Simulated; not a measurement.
# How long does HSE06 take for Cd17Si16P31?

The system is a supercell of composition Cd17Si16P31 with a charge of −2 per cell. A run at the HSE06 level (64 atoms, 1×1×1 shifted k mesh) needed 40 s, on one NVIDIA GB200 GPU and 8 threads of an Arm Neoverse V2. Every run below took under a minute.

Cell: 64 atoms, edges of 11.289, 11.289 and 10.501 Å, angles of 90°, 20.91 Å³ per atom. Single point with forces, populations and analysis of states, computed with an electronic-structure code. Settings: plane waves to 420 eV with PAW; a 1×1×1 shifted k mesh; spin-polarised; symmetry off. HSE06 took 40 s on one NVIDIA GB200 GPU and 8 threads of an Arm Neoverse V2. Result: largest force 0.316 eV/Å.

At one k point in this cell, the results of HSE06 may be off.

Starting cell: 64 atoms, edges of 11.289, 11.289 and 10.501 Å, angles of 90°, 20.91 Å³ per atom. Its atoms' positions may differ from those above. Relaxation of the atoms, run with an electronic-structure code. Further output: populations. Settings: plane waves to 420 eV with PAW; a 1×1×1 shifted k mesh; spin-polarised; symmetry off. PBEsol took 5.0 s on one NVIDIA GB200 GPU and 8 threads of an Arm Neoverse V2. Result: gap 0.15 eV, net moment 1.00 μB.

The HSE06 run was launched with `dft run in.yaml --threads 8 --pin off --max-ram 118750MiB --runs-dir r --events-out ev --progress --plain --backend cuda --devices 0, --max-vram 170GiB`.

Each time is the wall time of a single run on a host shared with other jobs, which makes it rough. Other jobs may have used the GPU too. The times of the program are those of a development build of December 2026. With spin, its times can include a search for a lower state. Gaps lie between the cell's highest filled and lowest empty level on the k mesh. Results belong to these settings; their convergence is not shown here.
